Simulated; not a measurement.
# C2H4I2: results and run times by method

C2H4I2 (SMILES CC(I)I) has 8 atoms, and is taken here as neutral and with spin multiplicity 1. A run at the CCSD(T)/def2-SVP level (100 basis functions) needed 17 s, on 2 threads of an Arm Neoverse V1. Every run below took under a minute.

Neighbour distances: C–I 2.18 Å, C–C 1.51 Å, C–H 1.10 Å. Single points, computed with an electronic-structure code. Settings: core potential. Each one ran with 2 threads of an Arm Neoverse V1.
- MP2 (def2-TZVPP, 218 functions; 10 frozen orbitals): 8.7 s; energy −672.75659 hartree, correlation energy −1.35291 hartree
- CCSD(T) (def2-SVP, 100 functions; 10 frozen orbitals): 17 s; energy −671.88156 hartree, correlation energy −0.58620 hartree

No ratio is drawn from the two times, since the runs differ in settings.

Another geometry was used too. Neighbour distances: C–I 2.17 Å, C–C 1.51 Å, C–H 1.09 Å. Single point, run with an electronic-structure code. Settings: def2-SVP (100 functions); no search from other starts; core potential. r²SCAN-D4 took 2.3 s on 2 threads of an Arm Neoverse V1. Result: energy −674.13756 hartree.

The CCSD(T)/def2-SVP run was launched with `dft run input.yaml --threads 2 --pin off --max-ram 4350MiB --events-out events.jsonl --progress --plain --runs-dir runs`.

Each time is the wall time of a single run on a host shared with other jobs, which makes it rough. The times of the program are those of a development build of December 2026. Unless noted, its times include a search for a lower state from other starts. Results belong to these settings; their convergence is not shown here.
